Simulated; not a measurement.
How long does BHLYP take for C2HFN2?

C2HFN2 has 6 atoms, and is taken here as neutral and with spin multiplicity 3, which need not be its ground state. A run at the BHLYP/def2-SVPD level (111 basis functions) needed 11 s, on 2 threads of an Arm Neoverse V1. Every run below took under a minute.

Neighbour distances: C–F 1.33 Å, N–N 1.65 Å, C–N 1.38 to 1.44 Å, C–H 1.08 Å. Single points, run with an electronic-structure code. Each one ran with 2 threads of an Arm Neoverse V1.

Method  Basis                       Energy (hartree)  Dipole (D)  Wall time  Notes
SVWN5   cc-pVTZ-DK (164 functions)  −283.93657        1.86        2.8 s      unrestricted; no search from other starts; also forces
BHLYP   def2-SVPD (111 functions)   −285.48796        –           11 s       restricted open-shell

No cost ratio is given, since the runs differ in settings.

The BHLYP/def2-SVPD run was launched with:
    dft run in.yaml --threads 2 --pin off --events-out ev --progress --plain --max-ram 4352MiB

Times are wall-clock times, each measured once on a shared host, where other jobs can slow it. The times of the program are those of a development build of December 2026. Unless noted, its times include a search for a lower state from other starts. The results hold for the settings shown, and need not be converged.
